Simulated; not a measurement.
# Ga2TeS5: results and run times by method

The system is a crystal of composition Ga2TeS5. A run at the r²SCAN level (8 atoms, 6×6×6 k mesh) finished in 43 s, on 1 thread of an Intel Xeon Platinum 8488C (Sapphire Rapids). Every run below took under five minutes.

Cell: 8 atoms, space group I4, edges of 6.608 Å, angles of 102.8°, 102.8° and 123.8°, 26.44 Å³ per atom. Single points with forces and stress, run with an electronic-structure code. Settings: a 6×6×6 k mesh; no spin polarisation. Each one ran with 1 thread of an Intel Xeon Platinum 8488C (Sapphire Rapids).

| Method | Basis | Gap (eV) | Pressure (GPa) | Largest force (eV/Å) | Wall time | Notes |
| --- | --- | --- | --- | --- | --- | --- |
| PBE | PAW, 420 eV | 1.54 | 0.0 | 0.009 | 3.7 min | also bands on a path, DOS, Bader charges, populations and fields on a grid |
| r²SCAN | PAW, 500 eV | 1.76 | −1.9 | 0.422 | 43 s |  |

No ratio is drawn from the two times, since the runs differ in settings.

The r²SCAN run was launched with `dft run input.yaml --threads 1 --pin off --max-ram 2560MiB --backend cpu --events-out ev --progress --plain --runs-dir out`.

Times are wall-clock times, each measured once on a shared host, where other jobs can slow it. The times of the program are those of a development build of December 2026. Gaps are read on the k mesh, which can miss the band edges. The results hold for the settings shown, and need not be converged.
